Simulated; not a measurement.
# The cost of calculations on C4H6S

C4H6S (SMILES CCC#CS) has 11 atoms, and is taken here as neutral and with spin multiplicity 1. A run at the CCSD(T)/def2-SVP level (104 basis functions) needed 15 s, on 2 threads of an Intel Xeon Platinum 8375C (Ice Lake). Every run below took under a minute.

Neighbour distances: C–S 1.69 Å, C–C 1.23 to 1.54 Å, S–H 1.37 Å, C–H 1.11 Å. Single points, computed with an electronic-structure code. Each one ran with 2 threads of an Intel Xeon Platinum 8375C (Ice Lake).
- MP2 (def2-TZVPP, 250 functions; 9 frozen orbitals): 11 s; energy −553.32546 hartree, correlation energy −0.82800 hartree
- CCSD(T) (def2-SVP, 104 functions; 9 frozen orbitals): 15 s; energy −552.93629 hartree, correlation energy −0.74800 hartree

No ratio is drawn from the two times, since the runs differ in settings.

Another geometry was used too. Neighbour distances: C–S 1.70 Å, C–C 1.20 to 1.53 Å, S–H 1.34 Å, C–H 1.09 Å. Single point, computed with an electronic-structure code. Settings: def2-SVP (104 functions); no search from other starts. r²SCAN-D4 took 2.3 s on 2 threads of an Intel Xeon Platinum 8375C (Ice Lake). Result: energy −553.79169 hartree, HOMO–LUMO gap 5.16 eV.

The CCSD(T)/def2-SVP run was launched with `dft run input.yaml --threads 2 --pin off --max-ram 5220MiB --events-out events.jsonl --progress --plain --runs-dir runs`.

Each time is the wall time of a single run on a shared host, where other jobs can slow it. The times of the program are those of a development build of December 2026. Unless noted, its times include a search for a lower state from other starts. The results hold for the settings shown, and need not be converged.
